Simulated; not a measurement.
Timings for MgCu34: LDA, r²SCAN and more

The system is a supercell of composition MgCu34. A run at the r²SCAN level (35 atoms, 3×3×2 k mesh) needed 6.5 s, on one NVIDIA H100 GPU and 2 threads of an AMD EPYC 7R13 (Zen 3).

Cell: 35 atoms, edges of 7.701, 7.701 and 10.268 Å, angles of 60°, 12.30 Å³ per atom. Single points with forces, run with an electronic-structure code. Settings: a 3×3×2 k mesh; no spin polarisation. Each run used one NVIDIA H100 GPU and 2 threads of an AMD EPYC 7R13 (Zen 3).

Method  Basis                         Gap (eV)  Largest force (eV/Å)  Wall time
LDA     PAW (an earlier set), 420 eV  none      0.215                 4.3 s
PBEsol  PAW (an earlier set), 420 eV  none      0.138                 5.5 s
r²SCAN  PAW (an earlier set), 500 eV  none      0.116                 6.5 s

No ratio to LDA is drawn for r²SCAN, since the runs differ in settings.

Each time is the wall time of a single run on a host shared with other jobs, which makes it rough. Other jobs may have used the GPU too. The program was a development build of December 2026, and later builds may differ in speed. The results hold for the settings shown, and need not be converged.
